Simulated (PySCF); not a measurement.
The cost of calculations on C8H20AlO4

C8H20AlO4 (SMILES CC[O][Al-]([O]CC)([O]CC)[O]CC) has 33 atoms, and is taken here with a charge of −1 and with spin multiplicity 1. An NMR calculation at the B3LYP/pcSseg-1 level (328 basis functions) took 64 s in PySCF, on 2 threads of an Intel Xeon Platinum 8581C (Emerald Rapids). Every run below took under five minutes.

Neighbour distances: Al–O 1.76 to 1.77 Å, C–O 1.37 to 1.38 Å, C–C 1.52 to 1.53 Å, C–H 1.10 to 1.12 Å. NMR calculations, run with PySCF 2.14.0 (with in-house routines). Settings: pcSseg-1 (328 functions); density fitting. Hardware for each run: 2 threads of an Intel Xeon Platinum 8581C (Emerald Rapids).

Method  Mean C shielding (ppm)  Mean H shielding (ppm)  HOMO–LUMO gap (eV)  Wall time  Notes
B3LYP   135.3                   29.12                   7.10                64 s
PBE0    141.8                   29.05                   7.67                65 s       also field gradients

No cost ratio is given, since the runs differ in settings.

Times are wall-clock times, each measured once on a host shared with other jobs, which makes it rough. The results hold for the settings shown, and need not be converged.
